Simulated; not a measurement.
# CH5NaOSi2: results and run times by method

CH5NaOSi2 has 10 atoms, and is taken here as neutral and with spin multiplicity 1. A run at the r²SCAN-D4/def2-SVP level (104 basis functions) finished in 2.1 s, on 2 threads of an Arm Neoverse V2. Every run below took under ten seconds.

Neighbour distances include: Si–Si 2.31 Å, Na–Si 2.68 Å, Si–O 1.55 Å, Si–C 1.91 Å. Single points, run with an electronic-structure code. Each one ran with 2 threads of an Arm Neoverse V2.

| Method | Basis | Energy (hartree) | Wall time | Notes |
| --- | --- | --- | --- | --- |
| r²SCAN-D4 | def2-SVP (104 functions) | −857.15864 | 2.1 s | no search from other starts |
| HF | STO-3G (42 functions) | −845.19576 | 0.14 s |  |

No ratio is drawn from the two times, since the runs differ in settings.

The r²SCAN-D4/def2-SVP run was launched with `dft run input.yaml --threads 2 --pin off --max-ram 4350MiB --events-out events.jsonl --progress --plain --runs-dir runs`.

Times are wall-clock times, each measured once on a host shared with other jobs, which makes it rough. The program was a development build of December 2026, and later builds may differ in speed. Unless noted, its times include a search for a lower state from other starts. The results hold for the settings shown, and need not be converged.
